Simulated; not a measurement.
What HF and r²SCAN cost for CClLi2Si

CClLi2Si (SMILES [Li][C]=[Si+][Li-][Cl]) has 5 atoms, and is taken here as neutral and with spin multiplicity 2. A run at the r²SCAN-D4/def2-SVP level (68 basis functions) took 7.8 s, on 1 thread of an Intel Xeon Platinum 8259CL (Cascade Lake). Every run below took under ten seconds.

Neighbour distances: Si–C 1.74 Å, Li–Cl 2.04 Å, Li–Si 2.55 Å, Li–C 1.88 Å. Single points, run with an electronic-structure code. Settings: unrestricted. Each one ran with 1 thread of an Intel Xeon Platinum 8259CL (Cascade Lake).

Method     Basis                    Energy (hartree)  Wall time  Notes
r²SCAN-D4  def2-SVP (68 functions)  −802.41893        7.8 s      no search from other starts
HF         STO-3G (33 functions)    −792.23659        2.2 s

No ratio is drawn from the two times, since the runs differ in settings. ⟨S²⟩ of the unrestricted determinant reaches 1.39, against 0.75 for a pure spin state.

The r²SCAN-D4/def2-SVP run was launched with:
    dft run input.yaml --threads 1 --pin off --max-ram 2610MiB --events-out events.jsonl --progress --plain --runs-dir runs

Times are wall-clock times, each measured once on a shared host, where other jobs can slow it. The program was a development build of December 2026, and later builds may differ in speed. Unless noted, its times include a search for a lower state from other starts. The results hold for the settings shown, and need not be converged.
